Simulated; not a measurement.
# Y2Cu: results and run times by method

The system is a crystal of composition Y2Cu. A relaxation of cell and atoms at the r²SCAN level (3 atoms, 12×12×12 k mesh) needed 3.7 min, on 2 threads of an Intel Xeon at 2.5 GHz (Skylake/Cascade Lake). Every run below took under five minutes.

Starting cell: 3 atoms, space group Fm-3m, edges of 5.024 Å, angles of 120°, 120° and 90°, 29.89 Å³ per atom. Relaxation of cell and atoms, run with an electronic-structure code. Settings: plane waves to 500 eV with PAW; a 12×12×12 k mesh; no spin polarisation. r²SCAN took 3.7 min on 2 threads of an Intel Xeon at 2.5 GHz (Skylake/Cascade Lake). Result: relaxed volume 26.70 Å³/atom, no gap.

Starting cell: 3 atoms, space group Fm-3m, edges of 5.017 Å, angles of 120°, 120° and 90°, 29.77 Å³ per atom. Relaxation of cell and atoms, run with an electronic-structure code. Settings: plane waves to 420 eV with PAW; a 12×12×12 k mesh; no spin polarisation. PBEsol took 29 s on 2 threads of a virtual AMD Turin (Zen 5). Result: relaxed volume 25.79 Å³/atom, no gap.

The r²SCAN run was launched with `dft run input.yaml --threads 2 --pin off --max-ram 5120MiB --backend cpu --events-out ev --progress --plain --runs-dir out`.

Times are wall-clock times, each measured once on a shared host, where other jobs can slow it. The program was a development build of December 2026, and later builds may differ in speed. Results belong to these settings; their convergence is not shown here.
